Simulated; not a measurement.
# What r²SCAN and CCSD(T) cost for C7H8Si

C7H8Si (SMILES CC#C[SiH]1C=CC=C1) has 16 atoms, and is taken here as neutral and with spin multiplicity 1. A run at the CCSD(T)/def2-SVP level (156 basis functions) finished in 31 s, on 4 threads of an Arm Neoverse V2. Every run below took under a minute.

Neighbour distances: Si–C 1.83 to 1.88 Å, C–C 1.22 to 1.48 Å, Si–H 1.50 Å, C–H 1.09 to 1.10 Å. Single points, run with an electronic-structure code. Hardware for each run: 4 threads of an Arm Neoverse V2.

| Method | Basis | Energy (hartree) | Correlation energy (hartree) | Wall time | Notes |
| --- | --- | --- | --- | --- | --- |
| MP2 | def2-TZVPP (371 functions) | −559.91673 | −1.21243 | 9.9 s | 12 frozen orbitals |
| CCSD(T) | def2-SVP (156 functions) | −559.41060 | −1.10791 | 31 s | 12 frozen orbitals |

No cost ratio is given, since the runs differ in settings.

Another geometry was used too. Neighbour distances: Si–C 1.84 to 1.89 Å, C–C 1.21 to 1.46 Å, Si–H 1.47 Å, C–H 1.08 to 1.09 Å. Single point, computed with an electronic-structure code. Settings: def2-SVP (156 functions); no search from other starts. r²SCAN-D4 took 1.5 s on 4 threads of an Arm Neoverse V2. Result: energy −560.48179 hartree.

The CCSD(T)/def2-SVP run was launched with `dft run input.yaml --threads 4 --pin off --max-ram 7830MiB --events-out events.jsonl --progress --plain --runs-dir runs`.

Times are wall-clock times, each measured once on a host shared with other jobs, which makes it rough. The times of the program are those of a development build of December 2026. Unless noted, its times include a search for a lower state from other starts. Results belong to these settings; their convergence is not shown here.
